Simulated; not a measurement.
# The cost of calculations on BSnClF

BSnClF (SMILES F[B](Cl)[Sn]) has 4 atoms, and is taken here as neutral and with spin multiplicity 2. A run at the CCSD(T)/def2-SVP level (72 basis functions) took 41 s, on 1 thread of an AMD EPYC (Zen 3).

Neighbour distances: B–Sn 2.26 Å, B–Cl 1.83 Å, B–F 1.33 Å. Single points, computed with an electronic-structure code. Settings: unrestricted; core potential. Hardware for each run: 1 thread of an AMD EPYC (Zen 3).

| Method | Basis | Energy (hartree) | Correlation energy (hartree) | Dipole (D) | Wall time | Notes |
| --- | --- | --- | --- | --- | --- | --- |
| PBE0 | def2-TZVPD (179 functions) | −799.05058 | – | 1.83 | 46 s | also forces |
| MP2 | def2-TZVPP (154 functions) | −797.92866 | −0.81276 | – | 40 s | 11 frozen orbitals |
| CCSD(T) | def2-SVP (72 functions) | −797.30926 | −0.50970 | – | 41 s | 11 frozen orbitals |

No ratio to PBE0/def2-TZVPD is drawn for MP2/def2-TZVPP or CCSD(T)/def2-SVP, since the runs differ in settings.

The CCSD(T)/def2-SVP run was launched with `dft run input.yaml --threads 1 --pin off --max-ram 2610MiB --events-out events.jsonl --progress --plain --runs-dir runs`.

Times are wall-clock times, each measured once on a shared host, where other jobs can slow it. The program was a development build of December 2026, and later builds may differ in speed. Unless noted, its times include a search for a lower state from other starts. Results belong to these settings; their convergence is not shown here.
